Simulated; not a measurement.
# How long does PBE0 take for C4Ta4?

C4Ta4 has 8 atoms, and is taken here with a charge of −1 and with spin multiplicity 2. A run at the PBE0-D4/def2-TZVPD level (320 basis functions) finished in 55 s, on 4 threads of an Arm Neoverse V2. Every run below took under a minute.

Neighbour distances: Ta–Ta 2.74 to 2.97 Å, Ta–C 2.01 to 2.05 Å. Single points, computed with an electronic-structure code. Settings: def2-TZVPD (320 functions); unrestricted; no search from other starts; core potential. Each one ran with 4 threads of an Arm Neoverse V2.

| Method | Energy (hartree) | Wall time | Notes |
| --- | --- | --- | --- |
| PBE-D4 | −380.49440 | 17 s | started from an earlier run |
| r²SCAN-D4 | −380.55458 | 46 s | started from an earlier run |
| PBE0-D4 | −380.27935 | 55 s |  |

No ratio to PBE-D4 is drawn for r²SCAN-D4 or PBE0-D4, because of different settings or a start from an earlier run. The highest filled level lies above zero in at least one run, where the extra charge is then held only by the finite basis. ⟨S²⟩ of the unrestricted determinant reaches 1.93, against 0.75 for a pure spin state.

The PBE0-D4 run was launched with `dft run in.yaml --threads 4 --pin off --events-out ev --progress --plain --max-ram 4787MiB`.

Each time is the wall time of a single run on a shared host, where other jobs can slow it. The program was a development build of December 2026, and later builds may differ in speed. The results hold for the settings shown, and need not be converged.
